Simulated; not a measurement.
What PBE and PBE0 cost for C7B2

C7B2 has 9 atoms, and is taken here with a charge of −1 and with spin multiplicity 2. A run at the PBE0-D4/def2-TZVPD level (333 basis functions) took 41 s, on 4 threads of an Intel Xeon 6975P-C (Granite Rapids). Every run below took under five minutes.

Neighbour distances: C–C 1.24 to 1.38 Å, B–C 1.39 to 1.51 Å, B–B 1.87 Å. Single points, run with an electronic-structure code. Settings: def2-TZVPD (333 functions); unrestricted; no search from other starts. Each one ran with 4 threads of an Intel Xeon 6975P-C (Granite Rapids).

Method    Energy (hartree)  Wall time  Notes
PBE-D4    −315.88367        18 s       started from an earlier run
BHLYP-D4  −316.07775        1.8 min    started from an earlier run
PBE0-D4   −315.87653        41 s

No ratio to PBE-D4 is drawn for BHLYP-D4 or PBE0-D4, because of different settings or a start from an earlier run. The highest filled level lies above zero in at least one run, where the extra charge is then held only by the finite basis.

The PBE0-D4 run was launched with:
    dft run in.yaml --threads 4 --pin off --events-out ev --progress --plain --max-ram 4787MiB

Times are wall-clock times, each measured once on a shared host, where other jobs can slow it. The program was a development build of December 2026, and later builds may differ in speed. The results hold for the settings shown, and need not be converged.
